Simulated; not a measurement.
# C60H22S20: results and run times by method

C60H22S20 has 102 atoms, and is taken here with a charge of −1 and with spin multiplicity 2. A run at the PBE0-D4/def2-SVP level (1310 basis functions) needed 37 s, on one NVIDIA H100 GPU and 11 threads of an AMD EPYC 7R13 (Zen 3).

Neighbour distances: C–S 1.74 to 1.77 Å, C–C 1.38 to 1.44 Å, C–H 1.10 Å. Single points, computed with an electronic-structure code. Settings: def2-SVP (1310 functions); unrestricted; no search from other starts; density fitting. Hardware for each run: one NVIDIA H100 GPU and 11 threads of an AMD EPYC 7R13 (Zen 3).
- LDA (started from an earlier run): 11 s; energy −10211.49748 hartree
- PBE-D4 (started from an earlier run): 11 s; energy −10253.52528 hartree
- PBE0-D4: 37 s; energy −10254.21847 hartree

No ratio to PBE-D4 is drawn for PBE0-D4, since the runs differ in settings.

The PBE0-D4 run was launched with `dft run in.yaml --threads 11 --pin off --events-out ev --progress --plain --max-ram 166912MiB --backend cuda --devices 0, --max-vram 75GiB`.

Times are wall-clock times, each measured once on a host shared with other jobs, which makes it rough. The program was a development build of December 2026, and later builds may differ in speed. Results belong to these settings; their convergence is not shown here.
